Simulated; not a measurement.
What HF and r²SCAN cost for CH6B2N

CH6B2N (SMILES [BH+]CBN) has 10 atoms, and is taken here with a charge of +1 and with spin multiplicity 1. A run at the r²SCAN-D4/def2-SVP level (86 basis functions) needed 0.62 s, on 2 threads of an Intel Xeon 6975P-C (Granite Rapids). Every run below took under ten seconds.

Neighbour distances include: B–N 1.35 Å, B–C 1.42 to 1.70 Å, N–H 1.01 Å, C–H 1.09 Å. Single points, run with an electronic-structure code. Hardware for each run: 2 threads of an Intel Xeon 6975P-C (Granite Rapids).

Method     Basis                    Energy (hartree)  HOMO–LUMO gap (eV)  Wall time  Notes
r²SCAN-D4  def2-SVP (86 functions)  −145.68059        4.04                0.62 s     no search from other starts
HF         STO-3G (26 functions)    −143.17439        –                   0.08 s

No ratio is drawn from the two times, since the runs differ in settings.

The r²SCAN-D4/def2-SVP run was launched with:
    dft run input.yaml --threads 2 --pin off --max-ram 4350MiB --events-out events.jsonl --progress --plain --runs-dir runs

Each time is the wall time of a single run on a shared host, where other jobs can slow it. The program was a development build of December 2026, and later builds may differ in speed. Unless noted, its times include a search for a lower state from other starts. The results hold for the settings shown, and need not be converged.
